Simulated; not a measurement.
CH7B5S at 3 levels of theory: results, times and hardware

CH7B5S has 14 atoms, and is taken here with a charge of −1 and with spin multiplicity 2. A run at the PBE-QIDH/def2-TZVPD level (331 basis functions) finished in 47 s, on 4 threads of an Intel Xeon at 2.7 GHz, building on an earlier run. Every run below took under five minutes.

Neighbour distances include: C–S 1.85 Å, B–S 1.86 Å, B–B 1.66 to 1.86 Å, C–H 1.11 to 1.12 Å. Single points, computed with an electronic-structure code. Settings: def2-TZVPD (331 functions); unrestricted; no search from other starts. Each run used 4 threads of an Intel Xeon at 2.7 GHz.

Method    Energy (hartree)  Wall time  Notes
PBE-D4    −564.42598        13 s       started from an earlier run
PBE0-D4   −564.48940        64 s
PBE-QIDH  −564.34845        47 s       11 frozen orbitals; started from an earlier run

No ratio to PBE-D4 is drawn for PBE0-D4 or PBE-QIDH, because of different settings or a start from an earlier run.

The PBE-QIDH run was launched with:
    dft run in.yaml --threads 4 --pin off --events-out ev --progress --plain --max-ram 4787MiB

Times are wall-clock times, each measured once on a shared host, where other jobs can slow it. The program was a development build of December 2026, and later builds may differ in speed. Results belong to these settings; their convergence is not shown here.
